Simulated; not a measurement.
# Timings for Si4H10SO: r²SCAN, CCSD(T) and more

Si4H10SO (SMILES [SiH3][SiH2]O[SiH2]S[SiH3]) has 16 atoms, and is taken here as neutral and with spin multiplicity 1. A run at the CCSD(T)/def2-SVP level (154 basis functions) finished in 25 s, on 4 threads of an Arm Neoverse V1. Every run below took under a minute.

Neighbour distances: Si–S 2.16 to 2.17 Å, Si–Si 2.36 Å, Si–O 1.65 to 1.67 Å, Si–H 1.49 to 1.50 Å. Single points, run with an electronic-structure code. Each one ran with 4 threads of an Arm Neoverse V1.

| Method | Basis | Energy (hartree) | Correlation energy (hartree) | Wall time | Notes |
| --- | --- | --- | --- | --- | --- |
| MP2 | def2-TZVPP (381 functions) | −1635.09265 | −0.90917 | 16 s | 26 frozen orbitals |
| CCSD(T) | def2-SVP (154 functions) | −1634.35041 | −0.82261 | 25 s | 26 frozen orbitals |

No cost ratio is given, since the runs differ in settings.

Another geometry was used too. Neighbour distances: Si–S 2.14 Å, Si–Si 2.30 Å, Si–O 1.61 to 1.64 Å, Si–H 1.45 to 1.47 Å. Single point, run with an electronic-structure code. Settings: def2-SVP (154 functions); no search from other starts. r²SCAN-D4 took 2.5 s on 4 threads of an Arm Neoverse V1. Result: energy −1636.78572 hartree.

The CCSD(T)/def2-SVP run was launched with `dft run input.yaml --threads 4 --pin off --max-ram 7830MiB --events-out events.jsonl --progress --plain --runs-dir runs`.

Times are wall-clock times, each measured once on a shared host, where other jobs can slow it. The program was a development build of December 2026, and later builds may differ in speed. Unless noted, its times include a search for a lower state from other starts. The results hold for the settings shown, and need not be converged.
